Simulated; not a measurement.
What PBE and CCSDT(Q) cost for Ga2HO

Ga2HO has 4 atoms, and is taken here with a charge of +1 and with spin multiplicity 3, which need not be its ground state. A run at the CCSDT(Q)/cc-pVDZ level (73 basis functions) took 2.7 min, on 1 thread of an Arm Neoverse V2.

Neighbour distances: Ga–Ga 2.28 Å, Ga–O 1.78 Å, O–H 0.96 Å. Single points, run with an electronic-structure code.

Method    Basis                    Energy (hartree)  Correlation energy (hartree)  Wall time  Hardware                                            Notes
LDA       cc-pVDZ (73 functions)   −3918.56072       –                             5.5 s      1 thread, Arm Neoverse V2                           unrestricted
PBE       cc-pVDZ (73 functions)   −3924.50641       –                             12 s       1 thread, Arm Neoverse V2                           unrestricted
r²SCAN    cc-pVDZ (73 functions)   −3925.10209       –                             23 s       1 thread, Arm Neoverse V2                           unrestricted; also forces
HF        cc-pVDZ (73 functions)   −3921.61917       –                             17 s       1 thread, Arm Neoverse V2                           unrestricted
B3LYP     cc-pVDZ (73 functions)   −3925.26101       –                             9.5 s      1 thread, Arm Neoverse V2                           unrestricted
PBE0      cc-pVDZ (73 functions)   −3924.57954       –                             13 s       1 thread, Arm Neoverse V2                           unrestricted; also forces
ωB97X-V   cc-pVDZ (73 functions)   −3924.76785       –                             29 s       1 thread, Arm Neoverse V2                           unrestricted
B2PLYP    cc-pVDZ (73 functions)   −3924.27233       –                             11 s       1 thread, Arm Neoverse V2                           29 frozen orbitals; unrestricted
MP2       cc-pVDZ (73 functions)   −3921.87656       −0.25739                      18 s       1 thread, Arm Neoverse V2                           29 frozen orbitals; unrestricted; also forces
RPA@PBE   cc-pVDZ (73 functions)   −3922.00183       −0.44216                      13 s       1 thread, Arm Neoverse V2                           29 frozen orbitals; unrestricted
CCSD(T)   cc-pVDZ (73 functions)   −3921.90249       −0.28331                      85 s       1 thread, Arm Neoverse V2                           29 frozen orbitals; unrestricted; also forces
CCSD(T)   cc-pVTZ (130 functions)  −3922.14028       −0.35313                      39 s       1 × NVIDIA H100 + 2 threads, AMD EPYC 7R13 (Zen 3)  29 frozen orbitals; restricted open-shell; also forces
CCSDT(Q)  cc-pVDZ (73 functions)   −3921.90471       −0.28552                      2.7 min    1 thread, Arm Neoverse V2                           29 frozen orbitals; unrestricted

No ratio to PBE/cc-pVDZ is drawn for the higher levels, because of different hardware or settings or searches for a lower state. CCSDT(Q)/cc-pVDZ lies 2.22 millihartree below CCSD(T)/cc-pVDZ.

Another geometry was used too. Neighbour distances: Ga–Ga 2.69 Å, Ga–O 1.76 Å, O–H 0.95 Å. Single points, computed with an electronic-structure code. Settings: cc-pVDZ (73 functions). Hardware for each run: 1 thread of an AMD EPYC 9R45 (Zen 5).

Method           Energy (hartree)  Wall time  Notes
PBE              −3924.48911       7.0 s      unrestricted
MRCISD+Q(10,10)  −3921.89095       31 s       frozen core; restricted open-shell

No cost ratio is given, since the runs differ in settings.

The CCSDT(Q)/cc-pVDZ run was launched with:
    dft run in.yaml --threads 1 --pin off --events-out ev --progress --plain --max-ram 2393MiB

Times are wall-clock times, each measured once on a host shared with other jobs, which makes it rough. Other jobs may have used the GPU too. The times of the program are those of a development build of December 2026. Unless noted, its times include a search for a lower state from other starts. Results belong to these settings; their convergence is not shown here.
